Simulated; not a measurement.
# C48H26: results and run times by method

C48H26 has 74 atoms, and is taken here with a charge of +1 and with spin multiplicity 2. A run at the PBE0-D4/def2-SVP level (802 basis functions) finished in 16 s, on one NVIDIA H100 GPU and 4 threads of an AMD EPYC 7R13 (Zen 3). Every run below took under a minute.

Neighbour distances: C–C 1.22 to 1.42 Å, C–H 1.07 to 1.09 Å. Single points, run with an electronic-structure code. Settings: def2-SVP (802 functions); unrestricted; no search from other starts; density fitting. Each run used one NVIDIA H100 GPU and 4 threads of an AMD EPYC 7R13 (Zen 3).
- PBE-D4 (started from an earlier run): 9.5 s; energy −1840.69692 hartree
- PBE0-D4: 16 s; energy −1840.80163 hartree

No ratio is drawn from the two times, since the runs differ in settings.

The PBE0-D4 run was launched with `dft run in.yaml --threads 4 --pin off --events-out ev --progress --plain --max-ram 46080MiB --backend cuda --devices 0, --max-vram 37GiB`.

Each time is the wall time of a single run on a shared host, where other jobs can slow it. Other jobs may have used the GPU too. The program was a development build of December 2026, and later builds may differ in speed. The results hold for the settings shown, and need not be converged.
